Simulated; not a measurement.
# The cost of calculations on AgAl

The system is a crystal of composition AgAl. A relaxation of cell and atoms at the r²SCAN level (4 atoms, 18×18×18 k mesh) finished in 8.9 min, on 1 thread of an Arm Neoverse V2. Every run below took under ten minutes.

Starting cell: 4 atoms, space group R-3m, edges of 9.124 Å, angles of 18.8°, 17.18 Å³ per atom. Relaxations of cell and atoms, run with an electronic-structure code. Settings: no spin polarisation. Hardware for each run: 1 thread of an Arm Neoverse V2.
- PBE (plane waves to 420 eV with PAW; 24×24×24 mesh): 9.1 min; relaxed volume 17.06 Å³/atom, no gap
- r²SCAN (plane waves to 500 eV with PAW; 18×18×18 mesh): 8.9 min; relaxed volume 16.54 Å³/atom, no gap

No cost ratio is given, since the runs differ in settings.

The r²SCAN run was launched with `dft run input.yaml --threads 1 --pin off --max-ram 2560MiB --backend cpu --events-out ev --progress --plain --runs-dir out`.

Each time is the wall time of a single run on a shared host, where other jobs can slow it. The program was a development build of December 2026, and later builds may differ in speed. Results belong to these settings; their convergence is not shown here.
